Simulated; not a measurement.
# ScHBr2: results and run times by method

The system is a crystal of composition ScHBr2. A run at the r²SCAN level (8 atoms, 8×8×4 k mesh) took 51 s, on 1 thread of an Intel Xeon Platinum 8259CL (Cascade Lake).

Cell: 8 atoms, space group Cmcm, edges of 7.956, 7.956 and 7.516 Å, angles of 90°, 90° and 154.6°, 25.50 Å³ per atom. Single points with forces and stress, run with an electronic-structure code. Settings: an 8×8×4 k mesh; no spin polarisation. Each run used 1 thread of an Intel Xeon Platinum 8259CL (Cascade Lake).

| Method | Basis | Gap (eV) | Pressure (GPa) | Largest force (eV/Å) | Wall time | Notes |
| --- | --- | --- | --- | --- | --- | --- |
| PBE | PAW, 420 eV | 3.03 | 0.0 | 0.000 | 3.6 min | also bands on a path, DOS, Bader charges, populations and fields on a grid |
| r²SCAN | PAW, 500 eV | 3.43 | −0.5 | 0.071 | 51 s |  |

No cost ratio is given, since the runs differ in settings.

The r²SCAN run was launched with `dft run input.yaml --threads 1 --pin off --max-ram 2560MiB --backend cpu --events-out ev --progress --plain --runs-dir out`.

Each time is the wall time of a single run on a shared host, where other jobs can slow it. The program was a development build of December 2026, and later builds may differ in speed. Gaps are read on the k mesh, which can miss the band edges. Results belong to these settings; their convergence is not shown here.
